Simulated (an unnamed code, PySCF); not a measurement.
# C5H12Si: results and run times by method

C5H12Si (SMILES [SiH3]CC1CCC1) has 18 atoms, and is taken here as neutral and with spin multiplicity 1.

Neighbour distances: Si–C 1.90 Å, C–C 1.52 to 1.54 Å, Si–H 1.46 Å, C–H 1.09 Å. Single points, computed with the unnamed code. Hardware for each run: 4 threads of an Arm Neoverse V1.

| Method | Basis | Energy (hartree) | Wall time | Notes |
| --- | --- | --- | --- | --- |
| r²SCAN-D4 | def2-SVP (148 functions) | −486.82592 | 2.2 s | no search from other starts |
| HF | STO-3G (46 functions) | −479.63425 | 0.20 s |  |

No ratio is drawn from the two times, since the runs differ in settings.

Neighbour distances: Si–C 1.90 Å, C–C 1.52 to 1.54 Å, Si–H 1.46 Å, C–H 1.09 Å. NMR calculation, run with PySCF 2.14.0 (with in-house routines). Settings: ANO-RCC-VDZP (148 functions); density fitting; continuum solvent, chloroform; HSE06. Result: mean C shielding 163.7 ppm, mean H shielding 29.46 ppm, HOMO–LUMO gap 7.53 eV.

The r²SCAN-D4/def2-SVP run was launched with `dft run input.yaml --threads 4 --pin off --max-ram 7830MiB --events-out events.jsonl --progress --plain --runs-dir runs`.

Times are wall-clock times, each measured once on a host shared with other jobs, which makes it rough. The times of the unnamed code are those of a development build of December 2026. Unless noted, its times include a search for a lower state from other starts. Results belong to these settings; their convergence is not shown here.
